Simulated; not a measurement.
# Timings for ScPt: PBE and r²SCAN

The system is a crystal of composition ScPt. A relaxation of cell and atoms at the r²SCAN level (2 atoms, 6×6×6 k mesh) needed 27 s, on 1 thread of an Arm Neoverse V1. Every run below took under a minute.

Starting cell: 2 atoms, space group F-43m, edges of 3.740 Å, angles of 60°, 18.50 Å³ per atom. Relaxations of cell and atoms, run with an electronic-structure code. Settings: a 6×6×6 k mesh; no spin polarisation.
- PBE (plane waves to 420 eV with PAW): 10 s on 1 thread of an Arm Neoverse V2; relaxed volume 26.84 Å³/atom, no gap
- r²SCAN (plane waves to 500 eV with PAW): 27 s on 1 thread of an Arm Neoverse V1; relaxed volume 26.37 Å³/atom, no gap

No cost ratio is given, since the runs differ in hardware and settings.

The r²SCAN run was launched with `dft run input.yaml --threads 1 --pin off --max-ram 3072MiB --backend cpu --events-out ev --progress --plain --runs-dir out`.

Times are wall-clock times, each measured once on a host shared with other jobs, which makes it rough. The program was a development build of December 2026, and later builds may differ in speed. The results hold for the settings shown, and need not be converged.
